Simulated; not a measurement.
# How long does CCSD(T) take for Zr4B4?

Zr4B4 has 8 atoms, and is taken here as neutral and with spin multiplicity 1. A run at the CCSD(T)/def2-SVP level (180 basis functions) took 4.6 min, on 4 threads of an Arm Neoverse V2, building on an earlier run. Every run below took under five minutes.

Neighbour distances: Zr–Zr 2.85 to 3.23 Å, Zr–B 2.19 to 2.84 Å, B–B 1.59 Å. Single points, computed with an electronic-structure code. Settings: no search from other starts; core potential; started from an earlier run. Each one ran with 4 threads of an Arm Neoverse V2.
- PBE-D4 (def2-TZVP, 284 functions; also forces): 9.0 s; energy −287.37847 hartree, HOMO–LUMO gap 0.52 eV, dipole 5.94 D
- r²SCAN-D4 (def2-TZVP, 284 functions): 16 s; energy −287.44985 hartree, HOMO–LUMO gap 0.65 eV
- CAM-B3LYP-D4 (def2-TZVP, 284 functions): 24 s; energy −287.05744 hartree, HOMO–LUMO gap 3.59 eV
- PBE0-D4 (def2-TZVP, 284 functions): 15 s; energy −287.23256 hartree, HOMO–LUMO gap 1.80 eV
- r²SCAN0-D4 (def2-TZVP, 284 functions): 21 s; energy −287.25129 hartree, HOMO–LUMO gap 1.90 eV
- CCSD(T) (def2-SVP, 180 functions; 4 frozen orbitals): 4.6 min; energy −285.87796 hartree, correlation energy −1.61708 hartree

No ratio to PBE-D4/def2-TZVP is drawn for the higher levels, since the runs differ in settings. The T1 diagnostic reaches 0.064, so coupled cluster is less dependable here than usual.

The CCSD(T)/def2-SVP run was launched with `dft run in.yaml --threads 4 --pin off --events-out ev --progress --plain --max-ram 4787MiB`.

Times are wall-clock times, each measured once on a shared host, where other jobs can slow it. The times of the program are those of a development build of December 2026. The results hold for the settings shown, and need not be converged.
